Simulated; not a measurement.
# Timings for ScNH4O2: r²SCAN, CCSD(T) and more

ScNH4O2 has 8 atoms, and is taken here as neutral and with spin multiplicity 1. A run at the CCSD(T)/def2-SVP level (93 basis functions) finished in 7.5 s, on 2 threads of an Arm Neoverse V1.

Neighbour distances include: Sc–O 1.85 to 1.95 Å, Sc–N 2.16 Å, N–O 1.40 Å, Sc–H 1.86 Å. Single points, run with an electronic-structure code. Hardware for each run: 2 threads of an Arm Neoverse V1.

| Method | Basis | Energy (hartree) | Correlation energy (hartree) | Wall time | Notes |
| --- | --- | --- | --- | --- | --- |
| MP2 | def2-TZVPP (213 functions) | −967.42977 | −1.00190 | 4.2 s | 8 frozen orbitals |
| CCSD(T) | def2-SVP (93 functions) | −966.89290 | −0.82590 | 7.5 s | 8 frozen orbitals |

No cost ratio is given, since the runs differ in settings.

Another geometry was used too. Neighbour distances include: Sc–O 1.82 to 1.87 Å, Sc–N 2.30 Å, N–O 1.45 Å, Sc–H 1.74 Å. Single point, computed with an electronic-structure code. Settings: def2-SVP (93 functions); no search from other starts. r²SCAN-D4 took 2.3 s on 2 threads of an Arm Neoverse V1. Result: energy −967.96486 hartree, HOMO–LUMO gap 4.10 eV.

The CCSD(T)/def2-SVP run was launched with `dft run input.yaml --threads 2 --pin off --max-ram 5220MiB --events-out events.jsonl --progress --plain --runs-dir runs`.

Times are wall-clock times, each measured once on a host shared with other jobs, which makes it rough. The program was a development build of December 2026, and later builds may differ in speed. Unless noted, its times include a search for a lower state from other starts. Results belong to these settings; their convergence is not shown here.
